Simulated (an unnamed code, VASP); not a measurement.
# How long does r²SCAN take for Hf9Zr8N8O15?

The system is an interface cell of composition Hf9Zr8N8O15. A relaxation of the atoms at the r²SCAN+rVV10 level (40 atoms, 9×9×1 k mesh) finished in 65 s in the unnamed code, on one NVIDIA H100 GPU and 4 threads of an AMD EPYC 7R13 (Zen 3).

Starting cell: 40 atoms, edges of 6.182, 6.182 and 24.945 Å, angles of 90°, 90° and 120°. Relaxation of the atoms, run with the unnamed code. Settings: plane waves to 500 eV with PAW (an earlier set); a 9×9×1 k mesh; no spin polarisation. r²SCAN+rVV10 took 65 s on one NVIDIA H100 GPU and 4 threads of an AMD EPYC 7R13 (Zen 3). Result: no gap.

Another structure of this composition: 40 atoms, edges of 6.214, 6.214 and 24.962 Å, angles of 90°, 90° and 120°. Single point with forces and stress, run with VASP 6.6.1. Settings: plane waves to 520 eV with PAW (Hf_pv, N, O, Zr_sv); a 6×6×1 k mesh; no spin polarisation; PBE-D3(BJ). Result: no gap, largest force 0.182 eV/Å.

Times are wall-clock times, each measured once on a host shared with other jobs, which makes it rough. Other jobs may have used the GPU too. The times of the unnamed code are those of a development build of December 2026. The results hold for the settings shown, and need not be converged.
